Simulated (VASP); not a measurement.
# Timings for RaSe: PBE, HSE06 and more

The system is a crystal of composition RaSe. A run at the HSE06 level (2 atoms, 4×4×4 k mesh) took 7.8 min in VASP, with 1 MPI rank on an Intel Xeon. Every run below took under ten minutes.

Cell: 2 atoms, space group F-43m, edges of 5.324 Å, angles of 60°, 53.34 Å³ per atom. Single points, computed with VASP 6.6.1. Settings: no spin polarisation.
- LDA (plane waves to 500 eV with PAW (Ra_sv, Se); 8×8×8 mesh): 1.8 min with 1 MPI rank on an Intel Xeon Platinum 8259CL (Cascade Lake); gap 1.71 eV, pressure −1.7 GPa
- PBE (plane waves to 500 eV with PAW (Ra_sv, Se); 8×8×8 mesh): 2.4 min with 1 MPI rank on an Intel Xeon Platinum 8259CL (Cascade Lake); gap 1.98 eV, pressure 0.0 GPa
- r²SCAN (plane waves to 550 eV with PAW (Ra_sv, Se); 8×8×8 mesh): 9.4 min with 1 MPI rank on an Intel Xeon Platinum 8259CL (Cascade Lake); gap 2.32 eV, pressure −0.1 GPa
- HSE06 (plane waves to 400 eV with PAW (Ra_sv, Se); 4×4×4 mesh; also fields on a grid): 7.8 min with 1 MPI rank on an Intel Xeon; gap 2.79 eV, pressure −0.3 GPa

No ratio to PBE is drawn for r²SCAN or HSE06, since the runs differ in hardware or settings. The times of r²SCAN and HSE06 include a first step with PBE, which took 2.5 min and 14 s.

Each step of the HSE06 run was launched with `mpirun -np 1 vasp_std > vasp.out`.

Times are wall-clock times, each measured once on a host shared with other jobs, which makes it rough. Gaps are read on the k mesh, which can miss the band edges. Results belong to these settings; their convergence is not shown here.
